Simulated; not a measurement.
# What LDA and CCSD(T) cost for C3H7ClSi

C3H7ClSi (SMILES Cl[SiH]1CCC1) has 12 atoms, and is taken here as neutral and with spin multiplicity 1. A run at the CCSD(T)/def2-TZVPP level (275 basis functions) took 49 s, on 4 threads of an AMD EPYC 9R45 (Zen 5). Every run below took under a minute.

Neighbour distances include: Si–Cl 2.06 Å, Si–C 1.87 Å, C–C 1.56 Å, Si–H 1.49 Å. Single points, run with an electronic-structure code. Each run used 4 threads of an AMD EPYC 9R45 (Zen 5).

| Method | Basis | Energy (hartree) | Correlation energy (hartree) | HOMO–LUMO gap (eV) | Dipole (D) | Wall time | Notes |
| --- | --- | --- | --- | --- | --- | --- | --- |
| LDA | def2-TZVPP (275 functions) | −864.56348 | – | 6.35 | – | 0.60 s |  |
| BLYP-D4 | def2-TZVPP (275 functions) | −868.27276 | – | 6.49 | – | 0.95 s |  |
| B97M-V | def2-TZVPP (275 functions) | −868.14651 | – | 7.06 | – | 3.2 s |  |
| r²SCAN-D4 | def2-TZVPP (275 functions) | −868.20478 | – | 7.12 | 1.85 | 1.9 s | also forces |
| HF | def2-TZVPP (275 functions) | −866.21784 | – | – | 1.90 | 8.0 s | also forces |
| HSE06-D4 | def2-TZVPP (275 functions) | −867.90183 | – | 7.80 | – | 1.4 s |  |
| PBE0-D4 | def2-TZVPP (275 functions) | −867.92424 | – | 8.57 | – | 1.3 s |  |
| r²SCAN0-D4 | def2-TZVPP (275 functions) | −868.19110 | – | 8.97 | – | 1.9 s |  |
| B2PLYP | def2-TZVPP (275 functions) | −867.96623 | – | – | – | 2.2 s | 13 frozen orbitals |
| MP2 | def2-QZVPP (521 functions) | −867.12892 | −0.88399 | – | – | 9.5 s | 13 frozen orbitals |
| RPA@PBE | def2-TZVPP (275 functions) | −867.55210 | −1.38881 | – | – | 2.0 s | 13 frozen orbitals |
| CCSD(T) | def2-TZVPP (275 functions) | −867.13374 | −0.91590 | – | – | 49 s | 13 frozen orbitals |

At the same numerical settings on the same kind of machine, B2PLYP/def2-TZVPP took about 0.70 times as long as B97M-V/def2-TZVPP, RPA@PBE/def2-TZVPP about 0.64 times and CCSD(T)/def2-TZVPP about 15 times. A ratio under one can come from fewer iterations or a quieter host. No ratio to B97M-V/def2-TZVPP is drawn for MP2/def2-QZVPP, since the runs differ in settings.

The CCSD(T)/def2-TZVPP run was launched with `dft run in.yaml --threads 4 --pin off --events-out ev --progress --plain --max-ram 10444MiB`.

Each time is the wall time of a single run on a host shared with other jobs, which makes it rough. The program was a development build of December 2026, and later builds may differ in speed. Unless noted, its times include a search for a lower state from other starts. The results hold for the settings shown, and need not be converged.
